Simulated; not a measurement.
# Timings for WAl6: PBE, PBE0 and more

WAl6 has 7 atoms, and is taken here as neutral and with spin multiplicity 3, which need not be its ground state. A run at the PBE0-D4/def2-TZVP level (262 basis functions) needed 26 s, on 4 threads of an Arm Neoverse V1, building on an earlier run.

Neighbour distances: W–Al 2.46 to 2.47 Å, Al–Al 2.99 Å. Single points, run with an electronic-structure code. Settings: def2-TZVP (262 functions); unrestricted; no search from other starts; core potential; started from an earlier run. Hardware for each run: 4 threads of an Arm Neoverse V1.

| Method | Energy (hartree) | Wall time |
| --- | --- | --- |
| PBE-D4 | −1520.98257 | 13 s |
| r²SCAN-D4 | −1521.57807 | 32 s |
| PBE0-D4 | −1521.03164 | 26 s |
| r²SCAN0-D4 | −1521.48710 | 48 s |
| ωB97X-V | −1521.34951 | 53 s |

No ratio to PBE-D4 is drawn for the higher levels, because of a start from an earlier run. ⟨S²⟩ of the unrestricted determinant reaches 3.65, against 2.00 for a pure spin state.

The PBE0-D4 run was launched with `dft run in.yaml --threads 4 --pin off --events-out ev --progress --plain --max-ram 4787MiB`.

Each time is the wall time of a single run on a host shared with other jobs, which makes it rough. The times of the program are those of a development build of December 2026. Results belong to these settings; their convergence is not shown here.
